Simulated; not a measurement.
The cost of calculations on CH8N3NbO

CH8N3NbO has 14 atoms, and is taken here as neutral and with spin multiplicity 1. A run at the CCSD(T)/def2-SVP level (141 basis functions) needed 94 s, on 2 threads of an Arm Neoverse V1. Every run below took under five minutes.

Neighbour distances include: Nb–O 2.25 Å, Nb–N 1.79 to 2.01 Å, C–N 1.42 Å, O–H 0.97 Å. Single points, run with an electronic-structure code. Settings: core potential. Each one ran with 2 threads of an Arm Neoverse V1.

Method   Basis                       Energy (hartree)  Correlation energy (hartree)  Wall time  Notes
MP2      def2-TZVPP (323 functions)  −338.84383        −1.56843                      17 s       5 frozen orbitals
CCSD(T)  def2-SVP (141 functions)    −338.19470        −1.27484                      94 s       5 frozen orbitals

No ratio is drawn from the two times, since the runs differ in settings.

Another geometry was used too. Neighbour distances include: Nb–O 2.72 Å, Nb–N 1.80 to 2.02 Å, C–N 1.41 Å, O–H 0.97 Å. Single point, computed with an electronic-structure code. Settings: def2-SVP (141 functions); no search from other starts; core potential. r²SCAN-D4 took 4.2 s on 2 threads of an Arm Neoverse V1. Result: energy −339.10851 hartree, HOMO–LUMO gap 3.27 eV.

The CCSD(T)/def2-SVP run was launched with:
    dft run input.yaml --threads 2 --pin off --max-ram 6090MiB --events-out events.jsonl --progress --plain --runs-dir runs

Times are wall-clock times, each measured once on a host shared with other jobs, which makes it rough. The program was a development build of December 2026, and later builds may differ in speed. Unless noted, its times include a search for a lower state from other starts. Results belong to these settings; their convergence is not shown here.
